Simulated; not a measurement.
AlSi2PH6: results and run times by method

AlSi2PH6 (SMILES [SiH3][P+]1=[SiH][AlH2-]1) has 10 atoms, and is taken here as neutral and with spin multiplicity 1. A run at the r²SCAN-D4/def2-SVP level (102 basis functions) took 1.1 s, on 2 threads of an Intel Xeon 6975P-C (Granite Rapids).

Neighbour distances include: Si–P 2.19 to 2.23 Å, Al–P 2.36 Å, Al–Si 2.48 Å, Si–H 1.46 to 1.49 Å. Single points, computed with an electronic-structure code. Each one ran with 2 threads of an Intel Xeon 6975P-C (Granite Rapids).

Method     Basis                     Energy (hartree)  HOMO–LUMO gap (eV)  Wall time  Notes
r²SCAN-D4  def2-SVP (102 functions)  −1165.85930       2.64                1.1 s      no search from other starts
HF         STO-3G (42 functions)     −1150.53518       –                   0.16 s

No cost ratio is given, since the runs differ in settings.

The r²SCAN-D4/def2-SVP run was launched with:
    dft run input.yaml --threads 2 --pin off --max-ram 4350MiB --events-out events.jsonl --progress --plain --runs-dir runs

Each time is the wall time of a single run on a host shared with other jobs, which makes it rough. The times of the program are those of a development build of December 2026. Unless noted, its times include a search for a lower state from other starts. Results belong to these settings; their convergence is not shown here.
